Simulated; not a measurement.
# Na2CdO2: results and run times by method

The system is a crystal of composition Na2CdO2. A run at the r²SCAN level (5 atoms, 12×12×12 k mesh) took 46 s, on 1 thread of an Arm Neoverse V2, building on an earlier run.

Cell: 5 atoms, space group I4/mmm, edges of 7.174 Å, angles of 152.1°, 152.1° and 39.8°, 16.09 Å³ per atom. Single points, run with an electronic-structure code. Settings: no spin polarisation.
- PBE (plane waves to 420 eV with PAW; 8×8×8 mesh; also forces and stress): 2.9 s on 1 thread of an Intel Xeon Gold 6455B (Sapphire Rapids); gap 1.30 eV, pressure 0.0 GPa
- r²SCAN (plane waves to 500 eV with PAW; 12×12×12 mesh; started from an earlier run; also bands on a path): 46 s on 1 thread of an Arm Neoverse V2; gap 1.64 eV

No ratio is drawn from the two times, since the runs differ in hardware and settings.

The r²SCAN run was launched with `dft run input.yaml --threads 1 --pin off --max-ram 2560MiB --backend cpu --events-out ev --progress --plain --runs-dir out`.

Times are wall-clock times, each measured once on a shared host, where other jobs can slow it. The times of the program are those of a development build of December 2026. Gaps are read on the k mesh, which can miss the band edges. Results belong to these settings; their convergence is not shown here.
